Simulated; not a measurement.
# What PBEsol and B3LYP5 cost for CH6OSeSi

CH6OSeSi has 10 atoms, and is taken here with a charge of +1 and with spin multiplicity 2. A run at the B3LYP5/STO-3G level (43 basis functions) took 1.2 s, on 4 threads of an Arm Neoverse V1. Every run below took under ten seconds.

Neighbour distances include: Si–Se 2.26 Å, Si–O 1.64 Å, C–O 1.41 Å, Se–H 1.47 Å. Single points, run with an electronic-structure code. Settings: unrestricted. Hardware for each run: 4 threads of an Arm Neoverse V1.
- PBEsol (def2-mTZVP, 119 functions): 4.7 s; energy −2804.49937 hartree
- B3LYP5 (STO-3G, 43 functions; density fitting; also forces): 1.2 s; energy −2775.93404 hartree

No cost ratio is given, since the runs differ in settings.

The B3LYP5/STO-3G run was launched with `dft run in.yaml --threads 4 --pin off --events-out ev --progress --plain --max-ram 10444MiB`.

Each time is the wall time of a single run on a shared host, where other jobs can slow it. The times of the program are those of a development build of December 2026. Unless noted, its times include a search for a lower state from other starts. Results belong to these settings; their convergence is not shown here.
